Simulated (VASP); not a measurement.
# Timings for ScZr: PBE, r²SCAN and more

The system is a crystal of composition ScZr. A relaxation of cell and atoms at the r²SCAN level (2 atoms, 15×15×8 k mesh) needed 25 min in VASP, with 1 MPI rank on an AMD EPYC (Zen 5).

Starting cell: 2 atoms, space group P-6m2, edges of 3.283, 3.283 and 5.155 Å, angles of 90°, 90° and 120°, 24.06 Å³ per atom. Relaxations of cell and atoms, run with VASP 6.6.1. Settings: no spin polarisation.
- PBE (plane waves to 600 eV with PAW (Sc_sv, Zr_sv); 15×15×8 mesh): 5.0 min with 1 MPI rank on an Intel Xeon 6975P-C (Granite Rapids); relaxed volume 23.82 Å³/atom, no gap
- PBEsol (plane waves to 600 eV with PAW (Sc_sv, Zr_sv); 15×15×8 mesh): 10 min with 1 MPI rank on an Intel Xeon 6975P-C (Granite Rapids); relaxed volume 22.87 Å³/atom, no gap
- r²SCAN (plane waves to 550 eV with PAW (Sc_sv, Zr_sv); 15×15×8 mesh): 25 min with 1 MPI rank on an AMD EPYC (Zen 5); relaxed volume 24.01 Å³/atom, no gap
- r²SCAN (plane waves to 550 eV with PAW (Sc_sv, Zr_sv); 18×18×12 mesh): 31 min with 1 MPI rank on an Intel Xeon; relaxed volume 23.99 Å³/atom, no gap

No ratio to PBE is drawn for r²SCAN (15×15×8 mesh) or r²SCAN (18×18×12 mesh), since the runs differ in hardware and settings. The times of r²SCAN (15×15×8 mesh) and r²SCAN (18×18×12 mesh) include a first relaxation with PBE, which took 5.5 min and 13 min.

Each step of the r²SCAN (15×15×8 mesh) run was launched with `mpirun -np 1 vasp_std > vasp.out`.

Times are wall-clock times, each measured once on a host shared with other jobs, which makes it rough. Results belong to these settings; their convergence is not shown here.
